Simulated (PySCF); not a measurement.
C3H10B2N2: results and run times by method

C3H10B2N2 has 17 atoms, and is taken here as neutral and with spin multiplicity 1. A TDDFT calculation at the PBE0/def2-SVPD level (220 basis functions) needed 69 s in PySCF, on 1 thread of an Arm Neoverse N1.

Neighbour distances include: C–N 1.15 Å, B–N 1.55 Å, C–C 1.43 Å, B–C 1.61 to 1.64 Å. TDDFT calculations with polarisability, run with PySCF 2.14.0 (with in-house routines). Settings: density fitting. Hardware for each run: 1 thread of an Arm Neoverse N1.

Method  Basis                      Lowest singlet excitation (eV)  HOMO–LUMO gap (eV)  Wall time  Notes
BLYP    6-31G* (118 functions)     7.26                            7.06                29 s       6 singlets; Tamm–Dancoff
PBE0    def2-SVPD (220 functions)  7.64                            8.74                69 s       6 singlets and 2 triplets

No cost ratio is given, since the runs differ in settings.

Each time is the wall time of a single run on a host shared with other jobs, which makes it rough. Results belong to these settings; their convergence is not shown here.
